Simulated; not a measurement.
# Timings for C10H19GeN: PBE, RPA@PBE and more

C10H19GeN has 31 atoms, and is taken here as neutral and with spin multiplicity 1. A run at the RPA@PBE/def2-SVP level (281 basis functions) took 18 s, on 4 threads of an Intel Xeon at 2.6 GHz, building on an earlier run.

Neighbour distances include: Ge–N 1.84 Å, Ge–C 1.94 to 1.95 Å, C–N 1.45 Å, C–C 1.34 to 1.53 Å. Single points, computed with an electronic-structure code. Hardware for each run: 4 threads of an Intel Xeon at 2.6 GHz.
- PBE-D4 (def2-SVP, 281 functions; no search from other starts; started from an earlier run): 4.3 s; energy −2522.69770 hartree, HOMO–LUMO gap 3.22 eV
- r²SCAN-D4 (def2-TZVP, 503 functions; no search from other starts; started from an earlier run; also forces): 20 s; energy −2524.07152 hartree, HOMO–LUMO gap 3.57 eV, dipole 0.30 D
- HF (def2-SVPD, 410 functions): 11 s; energy −2518.92269 hartree
- PBE0-D4 (def2-SVP, 281 functions; no search from other starts; started from an earlier run): 8.5 s; energy −2522.82361 hartree, HOMO–LUMO gap 5.56 eV
- MP2 (def2-SVP, 281 functions; 20 frozen orbitals; no search from other starts; started from an earlier run): 9.5 s; energy −2520.67903 hartree, correlation energy −1.77460 hartree
- RPA@PBE (def2-SVP, 281 functions; 20 frozen orbitals; no search from other starts; started from an earlier run): 18 s; energy −2521.67837 hartree, correlation energy −2.87752 hartree

No ratio to PBE-D4/def2-SVP is drawn for the higher levels, because of different settings or a start from an earlier run.

The RPA@PBE/def2-SVP run was launched with `dft run in.yaml --threads 4 --pin off --events-out ev --progress --plain --max-ram 6963MiB`.

Each time is the wall time of a single run on a shared host, where other jobs can slow it. The program was a development build of December 2026, and later builds may differ in speed. Unless noted, its times include a search for a lower state from other starts. The results hold for the settings shown, and need not be converged.
